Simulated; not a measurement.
# What PBE and r²SCAN cost for InGe3O3

The system is a crystal of composition InGe3O3. A run at the r²SCAN level (14 atoms, 6×6×4 k mesh) finished in 30 s, on 1 thread of an Intel Xeon 6975P-C (Granite Rapids). Every run below took under a minute.

Cell: 14 atoms, space group P-31m, edges of 5.527, 5.527 and 9.375 Å, angles of 90°, 90° and 120°, 17.72 Å³ per atom. Single points with forces and stress, run with an electronic-structure code. Settings: a 6×6×4 k mesh; no spin polarisation. Hardware for each run: 1 thread of an Intel Xeon 6975P-C (Granite Rapids).

| Method | Basis | Gap (eV) | Pressure (GPa) | Largest force (eV/Å) | Wall time |
| --- | --- | --- | --- | --- | --- |
| PBE | PAW, 420 eV | none | 0.0 | 0.018 | 14 s |
| r²SCAN | PAW, 500 eV | none | −3.8 | 0.617 | 30 s |

No cost ratio is given, since the runs differ in settings.

The r²SCAN run was launched with `dft run input.yaml --threads 1 --pin off --max-ram 2560MiB --backend cpu --events-out ev --progress --plain --runs-dir out`.

Each time is the wall time of a single run on a host shared with other jobs, which makes it rough. The program was a development build of December 2026, and later builds may differ in speed. Results belong to these settings; their convergence is not shown here.
